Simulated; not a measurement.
# Ga16N15Cl at 3 levels of theory: results, times and hardware

The system is a supercell of composition Ga16N15Cl with a charge of +2 per cell. A run at the HSE06 level (32 atoms, 1×1×1 shifted k mesh) needed 25 s, on 8 threads of an Intel Xeon Platinum 8259CL (Cascade Lake), building on an earlier run. Every run below took under a minute.

Cell: 32 atoms, edges of 6.437, 6.437 and 10.487 Å, angles of 90°, 90° and 120°, 11.76 Å³ per atom. Single points with forces, computed with an electronic-structure code. Settings: a 1×1×1 shifted k mesh; no spin polarisation. Each run used 8 threads of an Intel Xeon Platinum 8259CL (Cascade Lake).

| Method | Basis | Gap (eV) | Largest force (eV/Å) | Wall time | Notes |
| --- | --- | --- | --- | --- | --- |
| PBE | PAW (an earlier set), 550 eV | 4.00 | 0.022 | 3.9 s |  |
| r²SCAN | PAW (an earlier set), 500 eV | 4.45 | 0.163 | 5.0 s |  |
| HSE06 | PAW (an earlier set), 420 eV | 5.33 | 0.215 | 25 s | started from an earlier run; also populations and analysis of states |

No ratio to PBE is drawn for r²SCAN or HSE06, since the runs differ in settings. At one k point in this cell, the results of HSE06 may be off.

The HSE06 run was launched with `dft run input.yaml --threads 8 --pin off --max-ram 18841MiB --backend cpu --events-out ev --progress --plain --runs-dir out`.

Each time is the wall time of a single run on a shared host, where other jobs can slow it. The times of the program are those of a development build of December 2026. Gaps lie between the cell's highest filled and lowest empty level on the k mesh. The 1×1×1 mesh is coarse, and a denser one would cost more. The results hold for the settings shown, and need not be converged.
